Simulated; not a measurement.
The cost of calculations on CH6O2Si

CH6O2Si has 10 atoms, and is taken here as neutral and with spin multiplicity 1. A run at the CCSD(T)/def2-TZVPP level (219 basis functions) finished in 59 s, on 4 threads of an Arm Neoverse V2.

Neighbour distances include: Si–C 1.77 Å, C–O 1.32 Å, Si–H 1.48 to 1.49 Å, O–H 0.96 to 0.98 Å. No bond of normal length joins H2O and CH4OSi, which come within 1.74 Å. The geometry need not be a minimum. Single points, computed with an electronic-structure code. Hardware for each run: 4 threads of an Arm Neoverse V2.

Method     Basis                       Energy (hartree)  Correlation energy (hartree)  HOMO–LUMO gap (eV)  Wall time  Notes
BLYP-D4    def2-TZVPP (219 functions)  −481.65625        –                             –                   1.4 s
PBE-D4     def2-TZVPP (219 functions)  −481.33150        –                             –                   1.2 s
B97M-V     def2-TZVPP (219 functions)  −481.56416        –                             –                   6.0 s
r²SCAN-D4  def2-TZVPP (219 functions)  −481.56113        –                             –                   2.6 s
HF         STO-3G (30 functions)       −474.02004        –                             –                   0.10 s
B3LYP-D4   def2-TZVPP (219 functions)  −481.72432        –                             –                   1.6 s
PBE0-D4    def2-TZVPP (219 functions)  −481.35516        –                             4.35                1.7 s
ωB97M-V    def2-TZVPP (219 functions)  −481.58453        –                             –                   4.9 s
B2PLYP     def2-TZVPP (219 functions)  −481.42745        –                             –                   3.2 s      8 frozen orbitals
MP2        def2-QZVPP (421 functions)  −480.90600        −0.85927                      –                   14 s       8 frozen orbitals
RPA@PBE    def2-TZVPP (219 functions)  −481.27508        −1.29960                      –                   3.8 s      8 frozen orbitals
CCSD(T)    def2-TZVPP (219 functions)  −480.89506        −0.86626                      –                   59 s       8 frozen orbitals

On like hardware and at like settings, B2PLYP/def2-TZVPP took about 2.7 times as long as PBE-D4/def2-TZVPP, RPA@PBE/def2-TZVPP about 3.2 times and CCSD(T)/def2-TZVPP about 49 times. No ratio to PBE-D4/def2-TZVPP is drawn for MP2/def2-QZVPP, since the runs differ in settings.

The CCSD(T)/def2-TZVPP run was launched with:
    dft run in.yaml --threads 4 --pin off --events-out ev --progress --plain --max-ram 9574MiB

Each time is the wall time of a single run on a host shared with other jobs, which makes it rough. The times of the program are those of a development build of December 2026. Unless noted, its times include a search for a lower state from other starts. Results belong to these settings; their convergence is not shown here.
